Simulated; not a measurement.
# The cost of calculations on C2H6F3GaO

C2H6F3GaO has 13 atoms, and is taken here as neutral and with spin multiplicity 3, which need not be its ground state. A run at the PBE0-D4/def2-TZVP level (270 basis functions) finished in 14 s, on 4 threads of an Arm Neoverse V2. Every run below took under a minute.

Neighbour distances: Ga–F 1.77 Å, Ga–O 2.04 Å, C–O 1.44 Å, C–H 1.11 Å. Single points, computed with an electronic-structure code. Settings: def2-TZVP (270 functions); unrestricted; no search from other starts. Hardware for each run: 4 threads of an Arm Neoverse V2.
- PBE-D4 (started from an earlier run): 19 s; energy −2378.76987 hartree
- r²SCAN-D4 (started from an earlier run): 42 s; energy −2379.29710 hartree
- PBE0-D4: 14 s; energy −2378.78331 hartree

No ratio to PBE-D4 is drawn for r²SCAN-D4 or PBE0-D4, because of different settings or a start from an earlier run.

The PBE0-D4 run was launched with `dft run in.yaml --threads 4 --pin off --events-out ev --progress --plain --max-ram 4787MiB`.

Each time is the wall time of a single run on a shared host, where other jobs can slow it. The program was a development build of December 2026, and later builds may differ in speed. Results belong to these settings; their convergence is not shown here.
